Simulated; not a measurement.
Timings for In3GaP4: PBE, HSE06 and more

The system is a crystal of composition In3GaP4. A run at the HSE06 level (8 atoms, 4×4×2 k mesh) finished in 2.1 min, on 4 threads of an Intel Xeon Platinum 8488C (Sapphire Rapids). Every run below took under five minutes.

Cell: 8 atoms, space group Cm, edges of 7.095, 7.095 and 7.103 Å, angles of 99.5°, 99.5° and 33.5°, 24.31 Å³ per atom. Single points with forces, stress and bands on a path, computed with an electronic-structure code. Settings: no spin polarisation. Each run used 4 threads of an Intel Xeon Platinum 8488C (Sapphire Rapids).

Method  Basis        k mesh  Gap (eV)  Pressure (GPa)  Largest force (eV/Å)  Wall time  Notes
PBE     PAW, 420 eV  6×6×4   0.67      1.8             0.038                 12 s
r²SCAN  PAW, 500 eV  6×6×4   1.09      0.0             0.004                 16 s
HSE06   PAW, 420 eV  4×4×2   1.48      −0.1            0.075                 2.1 min
PBE0    PAW, 420 eV  4×4×2   2.12      −0.3            0.078                 2.1 min    also fields on a grid

No ratio to PBE is drawn for r²SCAN, HSE06 or PBE0, since the runs differ in settings.

Starting cell: 8 atoms, space group Cm, edges of 7.157, 7.157 and 7.165 Å, angles of 99.5°, 99.5° and 33.5°, 24.97 Å³ per atom. Relaxation of cell and atoms, run with an electronic-structure code. Settings: plane waves to 500 eV with PAW; a 6×6×4 k mesh; no spin polarisation. r²SCAN took 57 s on 4 threads of an Intel Xeon Platinum 8488C (Sapphire Rapids). Result: relaxed volume 24.31 Å³/atom, gap 1.09 eV.

The HSE06 run was launched with:
    dft run input.yaml --threads 4 --pin off --max-ram 6451MiB --backend cpu --events-out ev --progress --plain --runs-dir out

Times are wall-clock times, each measured once on a host shared with other jobs, which makes it rough. The program was a development build of December 2026, and later builds may differ in speed. Gaps are read on the k mesh, which can miss the band edges. The results hold for the settings shown, and need not be converged.
